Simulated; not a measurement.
# Timings for SnSiH8O: PBE and PBE0

SnSiH8O has 11 atoms, and is taken here as neutral and with spin multiplicity 1. A geometry optimisation at the PBE0/def2-mTZVP level (106 basis functions) finished in 46 s, on 2 threads of an Arm Neoverse V1. Every run below took under a minute.

Neighbour distances at the start include: Sn–Si 2.52 Å, Sn–O 1.99 Å, Sn–H 1.71 to 1.72 Å, Si–H 1.49 Å. No bond of normal length joins SnSiH6O and H2, which come within 2.36 Å. Geometry optimisation, computed with an electronic-structure code. Settings: def2-mTZVP (106 functions); core potential. PBE0 took 46 s on 2 threads of an Arm Neoverse V1. Result: energy −583.60318 hartree, dipole 1.81 D.

Neighbour distances at the start include: Sn–Si 2.52 Å, Sn–O 2.02 Å, Sn–H 1.73 to 1.74 Å, Si–H 1.50 to 1.51 Å. No bond of normal length joins SnSiH6O and H2, which come within 2.32 Å. Geometry optimisation, run with an electronic-structure code. Settings: def2-SVP (98 functions); core potential. PBE took 18 s on 2 threads of an Arm Neoverse V1. Result: energy −583.36505 hartree, dipole 1.77 D.

The PBE0/def2-mTZVP run was launched with `dft run input.yaml --threads 2 --pin off --max-ram 3072MiB --backend cpu --events-out ev --progress --plain --runs-dir out`.

Each time is the wall time of a single run on a shared host, where other jobs can slow it. The times of the program are those of a development build of December 2026. Unless noted, its times include a search for a lower state from other starts. Results belong to these settings; their convergence is not shown here.
